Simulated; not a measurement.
# Timings for C2H5Li: PBE, CCSD(T) and more

C2H5Li (SMILES [Li][CH2]C) has 8 atoms, and is taken here as neutral and with spin multiplicity 1. A run at the CCSD(T)/def2-TZVPP level (151 basis functions) needed 12 s, on 2 threads of an Arm Neoverse V2. Every run below took under a minute.

Neighbour distances: C–C 1.53 Å, Li–C 1.98 Å, C–H 1.10 Å. Single points, run with an electronic-structure code. Settings: def2-TZVPP (151 functions). Hardware for each run: 2 threads of an Arm Neoverse V2.

| Method | Energy (hartree) | Correlation energy (hartree) | HOMO–LUMO gap (eV) | Wall time | Notes |
| --- | --- | --- | --- | --- | --- |
| PBE-D4 | −86.59090 | – | – | 1.2 s |  |
| r²SCAN-D4 | −86.66969 | – | – | 2.4 s |  |
| B3LYP-D4 | −86.75105 | – | – | 1.4 s |  |
| PBE0-D4 | −86.60959 | – | 3.51 | 1.4 s |  |
| ωB97M-V | −86.66774 | – | – | 4.8 s |  |
| CCSD(T) | −86.53313 | −0.45718 | – | 12 s | 2 frozen orbitals |

On like hardware and at like settings, r²SCAN-D4 took about 1.9 times as long as PBE-D4, ωB97M-V about 3.8 times and CCSD(T) about 9.2 times.

The CCSD(T) run was launched with `dft run in.yaml --threads 2 --pin off --events-out ev --progress --plain --max-ram 4352MiB`.

Times are wall-clock times, each measured once on a shared host, where other jobs can slow it. The times of the program are those of a development build of December 2026. Unless noted, its times include a search for a lower state from other starts. Results belong to these settings; their convergence is not shown here.
